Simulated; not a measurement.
# The cost of calculations on Si16N15O8

The system is a supercell of composition Si16N15O8 with a charge of +2 per cell. A run at the PBE0 level (39 atoms, 1×1×1 shifted k mesh) took 2.1 min, on 8 threads of an Arm Neoverse N1, building on an earlier run. Every run below took under five minutes.

Cell: 39 atoms, edges of 7.355, 10.161 and 10.489 Å, angles of 41.7°, 66.8° and 71.5°, 12.28 Å³ per atom. Single points with forces, computed with an electronic-structure code. Settings: plane waves to 420 eV with PAW (an earlier set); a 1×1×1 shifted k mesh; spin-polarised; total moment held. Each one ran with 8 threads of an Arm Neoverse N1.

| Method | Gap (eV) | Largest force (eV/Å) | Net moment (μB) | Wall time | Notes |
| --- | --- | --- | --- | --- | --- |
| PBEsol | 0.17 | 1.078 | 1.00 | 11 s |  |
| PBE0 | 1.45 | 1.225 | 1.00 | 2.1 min | started from an earlier run |

No ratio is drawn from the two times, since the runs differ in settings. The gap is 1.28 eV wider with PBE0 than with PBEsol. At one k point in this cell, the results of PBE0 may be off. The forces show that the atoms are well away from equilibrium.

The PBE0 run was launched with `dft run input.yaml --threads 8 --pin off --max-ram 18841MiB --backend cpu --events-out ev --progress --plain --runs-dir out`.

Each time is the wall time of a single run on a shared host, where other jobs can slow it. The program was a development build of December 2026, and later builds may differ in speed. With spin, its times can include a search for a lower state. Gaps lie between the cell's highest filled and lowest empty level on the k mesh. The 1×1×1 mesh is coarse, and a denser one would cost more. The results hold for the settings shown, and need not be converged.
